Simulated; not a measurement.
# Cu15Al16S32 at 2 levels of theory: results, times and hardware

The system is a supercell of composition Cu15Al16S32 with a charge of −1 per cell. A run at the HSE06 level (63 atoms, 1×1×1 shifted k mesh) finished in 18 s, on one NVIDIA GB200 GPU and 8 threads of an Arm Neoverse V2. Every run below took under a minute.

Cell: 63 atoms, edges of 10.509, 10.509 and 10.460 Å, angles of 90°, 18.34 Å³ per atom. Single point with forces, populations and analysis of states, computed with an electronic-structure code. Settings: plane waves to 420 eV with PAW; a 1×1×1 shifted k mesh; no spin polarisation; symmetry off. HSE06 took 18 s on one NVIDIA GB200 GPU and 8 threads of an Arm Neoverse V2. Result: gap 3.81 eV, largest force 0.533 eV/Å.

The forces show that the atoms are well away from equilibrium.

Starting cell: 63 atoms, edges of 10.509, 10.509 and 10.460 Å, angles of 90°, 18.34 Å³ per atom. Its atoms' positions may differ from those above. Relaxation of the atoms, run with an electronic-structure code. Further output: populations. Settings: plane waves to 420 eV with PAW; a 1×1×1 shifted k mesh; no spin polarisation; symmetry off. PBEsol took 4.5 s on one NVIDIA GB200 GPU and 8 threads of an Arm Neoverse V2. Result: gap 2.54 eV.

The HSE06 run was launched with `dft run in.yaml --threads 8 --pin off --max-ram 118750MiB --runs-dir r --events-out ev --progress --plain --backend cuda --devices 0, --max-vram 170GiB`.

Each time is the wall time of a single run on a host shared with other jobs, which makes it rough. Other jobs may have used the GPU too. The program was a development build of December 2026, and later builds may differ in speed. Gaps lie between the cell's highest filled and lowest empty level on the k mesh. The results hold for the settings shown, and need not be converged.
